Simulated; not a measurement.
# GaN2H4Br: results and run times by method

GaN2H4Br (SMILES [NH2][Ga]([NH2])[Br]) has 8 atoms, and is taken here as neutral and with spin multiplicity 1. A run at the CCSD(T)/def2-TZVPP level (214 basis functions) took 2.6 min, on 4 threads of an Arm Neoverse V1.

Neighbour distances: Ga–Br 2.29 Å, Ga–N 1.81 Å, N–H 1.01 Å. Single points, computed with an electronic-structure code. Hardware for each run: 4 threads of an Arm Neoverse V1.

| Method | Basis | Energy (hartree) | Correlation energy (hartree) | HOMO–LUMO gap (eV) | Dipole (D) | Wall time | Notes |
| --- | --- | --- | --- | --- | --- | --- | --- |
| BLYP-D4 | def2-TZVPP (214 functions) | −4611.14641 | – | 4.52 | – | 1.9 s |  |
| revPBE-D4 | def2-TZVPP (214 functions) | −4610.69391 | – | 4.68 | – | 1.9 s |  |
| B97M-V | def2-TZVPP (214 functions) | −4610.22420 | – | 5.17 | – | 8.0 s |  |
| r²SCAN-D4 | def2-TZVPP (214 functions) | −4610.99550 | – | 5.33 | 2.67 | 4.3 s | also forces |
| CAM-B3LYP-D4 | def2-TZVPP (214 functions) | −4611.28245 | – | 9.29 | – | 3.7 s |  |
| HSE06-D4 | def2-TZVPP (214 functions) | −4610.40415 | – | 6.19 | – | 3.5 s |  |
| PBE0-D4 | def2-TZVPP (214 functions) | −4610.40607 | – | 6.97 | – | 3.2 s |  |
| B2PLYP | def2-TZVPP (214 functions) | −4610.24772 | – | – | – | 5.5 s | 20 frozen orbitals |
| MP2 | def2-QZVPP (412 functions) | −4608.67955 | −1.52633 | – | – | 20 s | 20 frozen orbitals |
| RPA@PBE | def2-TZVPP (214 functions) | −4608.40984 | −1.41683 | – | – | 5.5 s | 20 frozen orbitals |
| CCSD(T) | def2-TZVPP (214 functions) | −4608.03465 | −0.97685 | – | – | 2.6 min | 20 frozen orbitals |

On like hardware and at like settings, B2PLYP/def2-TZVPP took about 2.9 times as long as BLYP-D4/def2-TZVPP, RPA@PBE/def2-TZVPP about 2.9 times and CCSD(T)/def2-TZVPP about 83 times. No ratio to BLYP-D4/def2-TZVPP is drawn for r²SCAN-D4/def2-TZVPP or MP2/def2-QZVPP, since the runs differ in settings.

The CCSD(T)/def2-TZVPP run was launched with `dft run in.yaml --threads 4 --pin off --events-out ev --progress --plain --max-ram 10444MiB`.

Times are wall-clock times, each measured once on a shared host, where other jobs can slow it. The program was a development build of December 2026, and later builds may differ in speed. Unless noted, its times include a search for a lower state from other starts. The results hold for the settings shown, and need not be converged.
